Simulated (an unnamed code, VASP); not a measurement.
# How long does HSE06 take for Ca2Pt2Sn?

The system is a crystal of composition Ca2Pt2Sn. A run at the HSE06 level (10 atoms, 2×2×1 k mesh) took 11 min in VASP, with 1 MPI rank on an AMD EPYC 7R13 (Zen 3).

Cell: 10 atoms, space group C2/c, edges of 5.672, 5.672 and 8.044 Å, angles of 79.6°, 79.6° and 60.7°, 22.07 Å³ per atom. Single point with forces and stress, computed with VASP 6.6.1. Settings: plane waves to 400 eV with PAW (Ca_sv, Pt, Sn_d); a 2×2×1 k mesh; no spin polarisation. HSE06 (PRECFOCK = Fast) took 11 min with 1 MPI rank on an AMD EPYC 7R13 (Zen 3). Result: no gap, pressure 5.2 GPa, largest force 1.552 eV/Å.

The forces show that the atoms are well away from equilibrium. The time of HSE06 includes a first step with PBE, which took 46 s.

The cell is the same as above. Single point with forces, stress and fields on a grid, computed with the unnamed code. Settings: plane waves to 420 eV with PAW; a 4×4×3 k mesh; no spin polarisation; PBE. Result: no gap, pressure 7.0 GPa, largest force 1.578 eV/Å.

The forces show that the atoms are well away from equilibrium.

Each step of the HSE06 run was launched with `mpirun -np 1 vasp_std > vasp.out`.

Times are wall-clock times, each measured once on a host shared with other jobs, which makes it rough. The 2×2×1 mesh is coarse, and a denser one would cost more. The results hold for the settings shown, and need not be converged.
